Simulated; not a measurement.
# C5H5FO2: results and run times by method

C5H5FO2 (SMILES O=C1OC=CCC1F) has 13 atoms, and is taken here as neutral and with spin multiplicity 1. A run at the CCSD(T)/def2-SVP level (137 basis functions) needed 23 s, on 4 threads of an Intel Xeon Platinum 8259CL (Cascade Lake).

Neighbour distances: C–F 1.38 Å, C–O 1.19 to 1.37 Å, C–C 1.33 to 1.53 Å, C–H 1.09 to 1.11 Å. Single points, run with an electronic-structure code. Each run used 4 threads of an Intel Xeon Platinum 8259CL (Cascade Lake).

| Method | Basis | Energy (hartree) | Correlation energy (hartree) | Wall time | Notes |
| --- | --- | --- | --- | --- | --- |
| MP2 | def2-TZVPP (318 functions) | −443.06893 | −1.49542 | 9.0 s | 8 frozen orbitals |
| CCSD(T) | def2-SVP (137 functions) | −442.32897 | −1.27757 | 23 s | 8 frozen orbitals |

No cost ratio is given, since the runs differ in settings.

Another geometry was used too. Neighbour distances: C–F 1.39 Å, C–O 1.20 to 1.37 Å, C–C 1.32 to 1.54 Å, C–H 1.08 to 1.09 Å. Single point, run with an electronic-structure code. Settings: def2-SVP (137 functions); no search from other starts. r²SCAN-D4 took 1.7 s on 4 threads of an Intel Xeon Platinum 8259CL (Cascade Lake). Result: energy −443.24715 hartree.

The CCSD(T)/def2-SVP run was launched with `dft run input.yaml --threads 4 --pin off --max-ram 7830MiB --events-out events.jsonl --progress --plain --runs-dir runs`.

Times are wall-clock times, each measured once on a host shared with other jobs, which makes it rough. The program was a development build of December 2026, and later builds may differ in speed. Unless noted, its times include a search for a lower state from other starts. Results belong to these settings; their convergence is not shown here.
